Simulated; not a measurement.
# CH5Al2 at 6 levels of theory: results, times and hardware

CH5Al2 has 8 atoms, and is taken here with a charge of −1 and with spin multiplicity 1. A run at the CCSD(T)/def2-TZVPPD level (218 basis functions) took 30 s, on 2 threads of an Intel Xeon Platinum 8488C (Sapphire Rapids). Every run below took under a minute.

Neighbour distances: Al–Al 2.60 Å, Al–C 1.81 to 1.93 Å, Al–H 1.61 to 1.71 Å, C–H 1.08 Å. Single points, run with an electronic-structure code. Settings: def2-TZVPPD (218 functions). Each run used 2 threads of an Intel Xeon Platinum 8488C (Sapphire Rapids).

| Method | Energy (hartree) | Correlation energy (hartree) | HOMO–LUMO gap (eV) | Wall time | Notes |
| --- | --- | --- | --- | --- | --- |
| PBE-D4 | −525.65667 | – | – | 1.9 s |  |
| r²SCAN-D4 | −525.90977 | – | – | 3.0 s |  |
| B3LYP-D4 | −526.05248 | – | – | 2.6 s |  |
| PBE0-D4 | −525.70788 | – | 4.07 | 2.4 s |  |
| ωB97M-V | −525.91957 | – | – | 7.0 s |  |
| CCSD(T) | −525.02423 | −0.42725 | – | 30 s | 11 frozen orbitals |

On like hardware and at like settings, r²SCAN-D4 took about 1.6 times as long as PBE-D4, ωB97M-V about 3.7 times and CCSD(T) about 16 times.

The CCSD(T) run was launched with `dft run in.yaml --threads 2 --pin off --events-out ev --progress --plain --max-ram 4352MiB`.

Times are wall-clock times, each measured once on a shared host, where other jobs can slow it. The program was a development build of December 2026, and later builds may differ in speed. Unless noted, its times include a search for a lower state from other starts. Results belong to these settings; their convergence is not shown here.
